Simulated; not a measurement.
# How long does CCSDTQ take for NS?

NS has 2 atoms, and is taken here with a charge of +1 and with spin multiplicity 1. A run at the CCSDTQ/cc-pVDZ level (32 basis functions) needed 33 s, on 1 thread of an Arm Neoverse V2. Every run below took under a minute.

Neighbour distances: N–S 1.42 Å. The geometry need not be a minimum. Single points, run with an electronic-structure code.

| Method | Basis | Energy (hartree) | Correlation energy (hartree) | Wall time | Hardware | Notes |
| --- | --- | --- | --- | --- | --- | --- |
| LDA | cc-pVDZ (32 functions) | −450.71878 | – | 0.30 s | 1 thread, Arm Neoverse V2 | unrestricted |
| PBE | cc-pVDZ (32 functions) | −452.31100 | – | 0.48 s | 1 thread, Arm Neoverse V2 | unrestricted |
| B97M-V | cc-pVDZ (32 functions) | −452.42371 | – | 1.6 s | 1 thread, Arm Neoverse V2 | unrestricted |
| r²SCAN | cc-pVDZ (32 functions) | −452.47541 | – | 1.1 s | 1 thread, Arm Neoverse V2 | unrestricted |
| HF | cc-pVDZ (32 functions) | −451.59628 | – | 0.24 s | 1 thread, Arm Neoverse V2 | unrestricted |
| B3LYP | cc-pVDZ (32 functions) | −452.54848 | – | 0.66 s | 1 thread, Arm Neoverse V2 | unrestricted |
| PBE0 | cc-pVDZ (32 functions) | −452.32813 | – | 0.57 s | 1 thread, Arm Neoverse V2 | unrestricted |
| ωB97M-V | cc-pVDZ (32 functions) | −452.50732 | – | 2.2 s | 1 thread, Arm Neoverse V2 | unrestricted |
| B2PLYP | cc-pVDZ (32 functions) | −452.36411 | – | 1.1 s | 1 thread, Arm Neoverse V2 | 6 frozen orbitals; unrestricted |
| MP2 | cc-pVDZ (32 functions) | −451.83709 | −0.24080 | 0.69 s | 1 thread, Arm Neoverse V1 | 6 frozen orbitals; unrestricted |
| RPA@PBE | cc-pVDZ (32 functions) | −452.01718 | −0.44839 | 0.72 s | 1 thread, Arm Neoverse V2 | 6 frozen orbitals; unrestricted |
| MRCISD+Q(2,2) | cc-pVDZ (32 functions) | −451.90361 | – | 0.66 s | 1 thread, Arm Neoverse V1 | frozen core |
| CCSD(T) | cc-pVDZ (32 functions) | −451.90604 | −0.30985 | 0.97 s | 1 thread, Arm Neoverse V1 | 6 frozen orbitals; unrestricted; density fitting |
| CCSDT(Q) | cc-pVDZ (32 functions) | −451.91077 | −0.32390 | 1.4 s | 1 thread, Arm Neoverse V2 | 6 frozen orbitals |
| CCSDTQ | cc-pVDZ (32 functions) | −451.91039 | −0.32351 | 33 s | 1 thread, Arm Neoverse V2 | 6 frozen orbitals |
| full CI | 6-31G (22 functions) | −451.66518 | – | 20 s | 1 thread, Arm Neoverse V2 | 6 frozen orbitals |

No ratio to PBE/cc-pVDZ is drawn for the higher levels, because of different hardware or settings or searches for a lower state. ⟨S²⟩ of the unrestricted determinant reaches 0.62, against 0.00 for a pure spin state. The T1 diagnostic reaches 0.099, so coupled cluster is less dependable here than usual.

Neighbour distances at the start: N–S 1.42 Å. Geometry optimisations, computed with an electronic-structure code.

| Method | Basis | Energy (hartree) | Correlation energy (hartree) | Wall time | Hardware | Notes |
| --- | --- | --- | --- | --- | --- | --- |
| PBE-D4 | def2-TZVPP (73 functions) | −452.34655 | – | 1.9 s | 2 threads, Intel Xeon Platinum 8488C (Sapphire Rapids) |  |
| r²SCAN-D4 | def2-TZVPP (73 functions) | −452.51003 | – | 3.5 s | 2 threads, Intel Xeon Platinum 8488C (Sapphire Rapids) |  |
| B3LYP-D4 | def2-TZVPP (73 functions) | −452.58457 | – | 1.8 s | 2 threads, Intel Xeon Platinum 8488C (Sapphire Rapids) |  |
| B2PLYP | def2-TZVPP (73 functions) | −452.41710 | – | 7.3 s | 2 threads, Intel Xeon Platinum 8488C (Sapphire Rapids) | 6 frozen orbitals |
| MP2 | def2-TZVPP (73 functions) | −451.98505 | −0.37093 | 13 s | 1 thread, Intel Xeon at 2.5 GHz (Skylake/Cascade Lake) | 6 frozen orbitals |
| CCSD(T) | cc-pV(T+d)Z | −452.01555 | −0.39185 | 17 s | 2 threads, virtual AMD Turin (Zen 5) | 6 frozen orbitals |

No ratio to PBE-D4/def2-TZVPP is drawn for the higher levels, because of different hardware or settings or possibly different numbers of steps.

Another geometry was used too. Neighbour distances: N–S 1.59 Å. Single points, computed with an electronic-structure code.

| Method | Basis | Energy (hartree) | Correlation energy (hartree) | Wall time | Hardware | Notes |
| --- | --- | --- | --- | --- | --- | --- |
| PBE | cc-pVTZ (64 functions) | −452.32474 | – | 2.6 s | 1 thread, AMD EPYC | unrestricted |
| CCSDTQ | cc-pVDZ (32 functions) | −451.89915 | −0.36213 | 10 s | 1 × NVIDIA H100 + 2 threads, AMD EPYC 7R13 (Zen 3) | 6 frozen orbitals |

No cost ratio is given, since the runs differ in hardware and settings.

The CCSDTQ/cc-pVDZ (CPU) run was launched with `dft run in.yaml --threads 1 --pin off --events-out ev --progress --plain --max-ram 2393MiB`.

Times are wall-clock times, each measured once on a host shared with other jobs, which makes it rough. Other jobs may have used the GPU too. The times of the program are those of a development build of December 2026. Unless noted, its times include a search for a lower state from other starts. The results hold for the settings shown, and need not be converged.
